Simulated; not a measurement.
# The cost of calculations on PtTl

The system is a crystal of composition PtTl. A relaxation of cell and atoms at the r²SCAN level (2 atoms, 18×18×18 k mesh) took 40 s, on 1 thread of a virtual AMD Turin (Zen 5). Every run below took under a minute.

Starting cell: 2 atoms, space group Fm-3m, edges of 3.915 Å, angles of 60°, 21.22 Å³ per atom. Relaxations of cell and atoms, run with an electronic-structure code. Settings: an 18×18×18 k mesh; no spin polarisation.
- PBE (plane waves to 420 eV with PAW): 33 s on 1 thread of an Arm Neoverse V2; relaxed volume 22.01 Å³/atom, no gap
- r²SCAN (plane waves to 500 eV with PAW): 40 s on 1 thread of a virtual AMD Turin (Zen 5); relaxed volume 21.26 Å³/atom, no gap

No ratio is drawn from the two times, since the runs differ in hardware and settings.

The r²SCAN run was launched with `dft run input.yaml --threads 1 --pin off --max-ram 3072MiB --backend cpu --events-out ev --progress --plain --runs-dir out`.

Each time is the wall time of a single run on a host shared with other jobs, which makes it rough. The times of the program are those of a development build of December 2026. The results hold for the settings shown, and need not be converged.
